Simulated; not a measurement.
# How long does r²SCAN take for CHOP?

CHOP (SMILES [CH]=[P+]=O) has 4 atoms, and is taken here with a charge of +1 and with spin multiplicity 2. A run at the r²SCAN-D4/def2-SVP level (51 basis functions) needed 2.4 s, on 1 thread of an Arm Neoverse V1. Every run below took under ten seconds.

Neighbour distances: P–O 1.42 Å, C–P 1.65 Å, C–H 1.08 Å. Single points, computed with an electronic-structure code. Settings: unrestricted. Each one ran with 1 thread of an Arm Neoverse V1.
- r²SCAN-D4 (def2-SVP, 51 functions; no search from other starts): 2.4 s; energy −454.50078 hartree
- HF (STO-3G, 20 functions): 0.34 s; energy −448.33367 hartree

No cost ratio is given, since the runs differ in settings. ⟨S²⟩ of the unrestricted determinant reaches 1.87, against 0.75 for a pure spin state.

The r²SCAN-D4/def2-SVP run was launched with `dft run input.yaml --threads 1 --pin off --max-ram 2610MiB --events-out events.jsonl --progress --plain --runs-dir runs`.

Times are wall-clock times, each measured once on a host shared with other jobs, which makes it rough. The times of the program are those of a development build of December 2026. Unless noted, its times include a search for a lower state from other starts. Results belong to these settings; their convergence is not shown here.
